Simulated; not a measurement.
# The cost of calculations on Al36N36F

The system is a supercell of composition Al36N36F. A run at the HSE06 level (73 atoms, 1×1×1 shifted k mesh) needed 4.9 min, on 8 threads of an Arm Neoverse V2, building on an earlier run. Every run below took under ten minutes.

Cell: 73 atoms, edges of 9.389, 9.389 and 10.035 Å, angles of 90°, 90° and 120°, 10.49 Å³ per atom. Single points with forces, run with an electronic-structure code. Settings: a 1×1×1 shifted k mesh; spin-polarised; total moment held. Each run used 8 threads of an Arm Neoverse V2.
- PBE (plane waves to 420 eV with PAW (an earlier set); started from an earlier run): 10 s; gap 0.14 eV, largest force 0.004 eV/Å, net moment 1.00 μB
- r²SCAN (plane waves to 500 eV with PAW (an earlier set)): 38 s; gap 0.18 eV, largest force 0.215 eV/Å, net moment 1.00 μB
- HSE06 (plane waves to 420 eV with PAW (an earlier set); started from an earlier run; also populations, field gradients and analysis of states): 4.9 min; gap 0.54 eV, largest force 0.190 eV/Å, net moment 1.00 μB

No ratio to PBE is drawn for r²SCAN or HSE06, since the runs differ in settings. From PBE to HSE06 the gap goes from 0.14 to 0.54 eV. At one k point in this cell, the results of HSE06 may be off.

The HSE06 run was launched with `dft run input.yaml --threads 8 --pin off --max-ram 19783MiB --backend cpu --events-out ev --progress --plain --runs-dir out`.

Times are wall-clock times, each measured once on a host shared with other jobs, which makes it rough. The times of the program are those of a development build of December 2026. With spin, its times can include a search for a lower state. Gaps lie between the cell's highest filled and lowest empty level on the k mesh. The 1×1×1 mesh is coarse, and a denser one would cost more. Results belong to these settings; their convergence is not shown here.
